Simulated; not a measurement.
# Timings for LaIn: PBE and r²SCAN

The system is a crystal of composition LaIn. A relaxation of cell and atoms at the r²SCAN level (2 atoms, 14×14×14 k mesh) took 52 s, on 1 thread of an Arm Neoverse V1. Every run below took under a minute.

Starting cell: 2 atoms, space group Pm-3m, edges of 3.954 Å, angles of 90°, 30.91 Å³ per atom. Relaxations of cell and atoms, run with an electronic-structure code. Settings: a 14×14×14 k mesh; no spin polarisation.

| Method | Basis | Relaxed volume (Å³/atom) | Gap (eV) | Wall time | Hardware |
| --- | --- | --- | --- | --- | --- |
| PBE | PAW, 420 eV | 31.13 | none | 34 s | 1 thread, Intel Xeon Platinum 8259CL (Cascade Lake) |
| r²SCAN | PAW, 500 eV | 31.01 | none | 52 s | 1 thread, Arm Neoverse V1 |

No cost ratio is given, since the runs differ in hardware and settings.

The r²SCAN run was launched with `dft run input.yaml --threads 1 --pin off --max-ram 2560MiB --backend cpu --events-out ev --progress --plain --runs-dir out`.

Each time is the wall time of a single run on a shared host, where other jobs can slow it. The program was a development build of December 2026, and later builds may differ in speed. The results hold for the settings shown, and need not be converged.
